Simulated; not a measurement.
Nb2H12O11: results and run times by method

Nb2H12O11 has 25 atoms, and is taken here as neutral and with spin multiplicity 3, which need not be its ground state. A run at the PBE0-D4/def2-SVP level (276 basis functions) needed 44 s, on 4 threads of an Arm Neoverse V2. Every run below took under a minute.

Neighbour distances: Nb–O 1.87 to 2.36 Å, O–H 0.96 to 1.00 Å. No bond of normal length joins NbH5O5 and NbH7O6, which come within 1.65 Å. Single points, computed with an electronic-structure code. Settings: def2-SVP (276 functions); unrestricted; no search from other starts; core potential. Hardware for each run: 4 threads of an Arm Neoverse V2.

Method   Energy (hartree)  Wall time  Notes
PBE-D4   −947.58282        27 s       started from an earlier run
PBE0-D4  −947.44841        44 s

No ratio is drawn from the two times, since the runs differ in settings.

The PBE0-D4 run was launched with:
    dft run in.yaml --threads 4 --pin off --events-out ev --progress --plain --max-ram 6963MiB

Each time is the wall time of a single run on a shared host, where other jobs can slow it. The times of the program are those of a development build of December 2026. Results belong to these settings; their convergence is not shown here.
